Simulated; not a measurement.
# The cost of calculations on CHOSn

CHOSn (SMILES [CH]1=[Sn][O]1) has 4 atoms, and is taken here as neutral and with spin multiplicity 2. A run at the r²SCAN-D4/def2-SVP level (59 basis functions) needed 1.4 s, on 1 thread of an Intel Xeon 6975P-C (Granite Rapids). Every run below took under ten seconds.

Neighbour distances: Sn–O 2.33 Å, Sn–C 2.10 Å, C–O 1.28 Å, C–H 1.09 Å. Single points, computed with an electronic-structure code. Settings: unrestricted. Each one ran with 1 thread of an Intel Xeon 6975P-C (Granite Rapids).

| Method | Basis | Energy (hartree) | Wall time | Notes |
| --- | --- | --- | --- | --- |
| r²SCAN-D4 | def2-SVP (59 functions) | −328.09994 | 1.4 s | no search from other starts; core potential |
| HF | STO-3G (38 functions) | −6075.03363 | 1.5 s |  |

No ratio is drawn from the two times, since the runs differ in settings. ⟨S²⟩ of the unrestricted determinant reaches 1.14, against 0.75 for a pure spin state.

The r²SCAN-D4/def2-SVP run was launched with `dft run input.yaml --threads 1 --pin off --max-ram 2610MiB --events-out events.jsonl --progress --plain --runs-dir runs`.

Times are wall-clock times, each measured once on a shared host, where other jobs can slow it. The program was a development build of December 2026, and later builds may differ in speed. Unless noted, its times include a search for a lower state from other starts. The results hold for the settings shown, and need not be converged.
